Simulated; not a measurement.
# Timings for BHCl: BHLYP and PBE0

BHCl has 3 atoms, and is taken here as neutral and with spin multiplicity 2. A run at the PBE0-D4/def2-SVPD level (55 basis functions) finished in 2.0 s, on 1 thread of an Arm Neoverse V1.

No bond of normal length joins B, Cl and H, which come within 2.71 Å. Single point with forces, run with an electronic-structure code. Settings: aug-cc-pVTZ (119 functions); unrestricted. BHLYP-D4 took 25 s on 1 thread of an Arm Neoverse V2. Result: energy −485.34393 hartree, dipole 3.99 D.

⟨S²⟩ of the unrestricted determinant reaches 1.33, against 0.75 for a pure spin state.

Another geometry was used too. No bond of normal length joins B, H and Cl, which come within 2.04 Å. Single point with forces, computed with an electronic-structure code. Settings: def2-SVPD (55 functions); unrestricted. PBE0-D4 took 2.0 s on 1 thread of an Arm Neoverse V1. Result: energy −485.03565 hartree, dipole 5.96 D.

The PBE0-D4/def2-SVPD run was launched with `dft run input.yaml --threads 1 --pin off --max-ram 2560MiB --backend cpu --events-out ev --progress --plain --runs-dir out`.

Each time is the wall time of a single run on a shared host, where other jobs can slow it. The program was a development build of December 2026, and later builds may differ in speed. Unless noted, its times include a search for a lower state from other starts. The results hold for the settings shown, and need not be converged.
